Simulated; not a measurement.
# GaH4: results and run times by method

GaH4 has 5 atoms, and is taken here with a charge of +1 and with spin multiplicity 1. A run at the CCSDT(Q)/cc-pVTZ level (99 basis functions) needed 7.0 s, on one NVIDIA H100 GPU and 2 threads of an AMD EPYC 7R13 (Zen 3). Every run below took under a minute.

Neighbour distances: Ga–H 1.64 Å. Single points, computed with an electronic-structure code.

| Method | Basis | Energy (hartree) | Correlation energy (hartree) | Wall time | Hardware | Notes |
| --- | --- | --- | --- | --- | --- | --- |
| PBE | cc-pVTZ (99 functions) | −1926.49103 | – | 8.0 s | 1 thread, AMD EPYC 7R13 (Zen 3) | unrestricted |
| B97M-V | cc-pVTZ (99 functions) | −1926.41680 | – | 28 s | 1 thread, AMD EPYC 7R13 (Zen 3) | unrestricted |
| r²SCAN | cc-pVTZ (99 functions) | −1926.78257 | – | 12 s | 1 thread, AMD EPYC 7R13 (Zen 3) | unrestricted |
| HF | cc-pVTZ (99 functions) | −1925.13841 | – | 2.6 s | 1 thread, AMD EPYC 7R13 (Zen 3) | unrestricted |
| B3LYP | cc-pVTZ (99 functions) | −1926.84817 | – | 9.0 s | 1 thread, AMD EPYC 7R13 (Zen 3) | unrestricted |
| PBE0 | cc-pVTZ (99 functions) | −1926.53265 | – | 9.5 s | 1 thread, AMD EPYC 7R13 (Zen 3) | unrestricted |
| ωB97M-V | cc-pVTZ (99 functions) | −1926.65739 | – | 37 s | 1 thread, AMD EPYC 7R13 (Zen 3) | unrestricted |
| B2PLYP | cc-pVTZ (99 functions) | −1926.36462 | – | 14 s | 1 thread, AMD EPYC 7R13 (Zen 3) | 14 frozen orbitals; unrestricted |
| MP2 | def2-SVPD (70 functions) | −1924.86147 | −0.12557 | 2.5 s | 1 thread, Arm Neoverse V1 | 14 frozen orbitals; also forces |
| RPA@PBE | cc-pVTZ (99 functions) | −1925.32442 | −0.21744 | 11 s | 1 thread, AMD EPYC 7R13 (Zen 3) | 14 frozen orbitals; unrestricted |
| CCSD(T) | cc-pVTZ (99 functions) | −1925.24024 | −0.10181 | 11 s | 1 thread, AMD EPYC 7R13 (Zen 3) | 14 frozen orbitals; unrestricted |
| CCSDT(Q) | cc-pVTZ (99 functions) | −1925.24105 | −0.10262 | 7.0 s | 1 × NVIDIA H100 + 2 threads, AMD EPYC 7R13 (Zen 3) | 14 frozen orbitals; unrestricted |

No ratio to PBE/cc-pVTZ is drawn for the higher levels, because of different hardware or settings or searches for a lower state. ⟨S²⟩ of the unrestricted determinant reaches 1.08, against 0.00 for a pure spin state. CCSDT(Q)/cc-pVTZ lies 0.81 millihartree below CCSD(T)/cc-pVTZ.

The CCSDT(Q)/cc-pVTZ run was launched with `dft run in.yaml --threads 2 --pin off --events-out ev --progress --plain --max-ram 23808MiB --backend cuda --devices 0, --max-vram 18GiB`.

Each time is the wall time of a single run on a shared host, where other jobs can slow it. Other jobs may have used the GPU too. The times of the program are those of a development build of December 2026. Unless noted, its times include a search for a lower state from other starts. The results hold for the settings shown, and need not be converged.
